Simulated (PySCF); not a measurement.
# Timings for PmH12O6: revPBE and M06-L

PmH12O6 has 19 atoms, and is taken here with a charge of +3 and with spin multiplicity 1. A run at the M06-L level (177 basis functions) took 47 s in PySCF, on 4 threads of an Intel Xeon at 2.5 GHz (Skylake/Cascade Lake), building on an earlier run.

Neighbour distances: Pm–O 2.43 Å, O–H 0.98 Å. Single points with forces, run with PySCF 2.14.0. Settings: Pm lcecp-1-SVP with ECP50, O def2-SVP, H def2-SVP (177 functions); density fitting; 4 f electrons in the core, outside the multiplicity; started from an earlier run. Each run used 4 threads of an Intel Xeon at 2.5 GHz (Skylake/Cascade Lake).
- revPBE: 30 s; energy −491.41527 hartree, HOMO–LUMO gap 6.69 eV
- M06-L: 47 s; energy −491.48471 hartree, HOMO–LUMO gap 7.45 eV

No ratio is drawn from the two times, because of a start from an earlier run.

The M06-L run was launched with `OMP_NUM_THREADS=4 python run.py`.

Each time is the wall time of a single run on a host shared with other jobs, which makes it rough. Results belong to these settings; their convergence is not shown here.
